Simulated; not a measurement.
# How long does PBE0 take for BN2H6OF?

BN2H6OF (SMILES N.NB(O)F) has 11 atoms, and is taken here as neutral and with spin multiplicity 1. A geometry optimisation at the PBE0-D4/def2-SVP level (100 basis functions) finished in 40 s, on 2 threads of an Intel Xeon Platinum 8488C (Sapphire Rapids).

Neighbour distances include: B–F 1.36 Å, B–O 1.35 Å, B–N 1.40 Å, O–H 0.96 Å. No bond of normal length joins BNH3OF and NH3, which come within 2.53 Å. Single points, run with an electronic-structure code. Each one ran with 2 threads of an Arm Neoverse V2.
- r²SCAN-D4 (def2-SVP, 100 functions; no search from other starts): 1.5 s; energy −312.79365 hartree
- HF (STO-3G, 31 functions): 0.12 s; energy −307.33849 hartree

No cost ratio is given, since the runs differ in settings.

Neighbour distances at the start include: B–F 1.34 Å, B–O 1.39 Å, B–N 1.41 Å, O–H 0.96 Å. No bond of normal length joins BNH3OF and NH3, which come within 2.21 Å. Geometry optimisation, computed with an electronic-structure code. Settings: def2-SVP (100 functions). PBE0-D4 took 40 s on 2 threads of an Intel Xeon Platinum 8488C (Sapphire Rapids). Result: energy −312.62084 hartree, dipole 2.48 D.

The PBE0-D4/def2-SVP run was launched with `dft run input.yaml --threads 2 --pin off --max-ram 3072MiB --backend cpu --events-out ev --progress --plain --runs-dir out`.

Times are wall-clock times, each measured once on a shared host, where other jobs can slow it. The program was a development build of December 2026, and later builds may differ in speed. Unless noted, its times include a search for a lower state from other starts. Results belong to these settings; their convergence is not shown here.
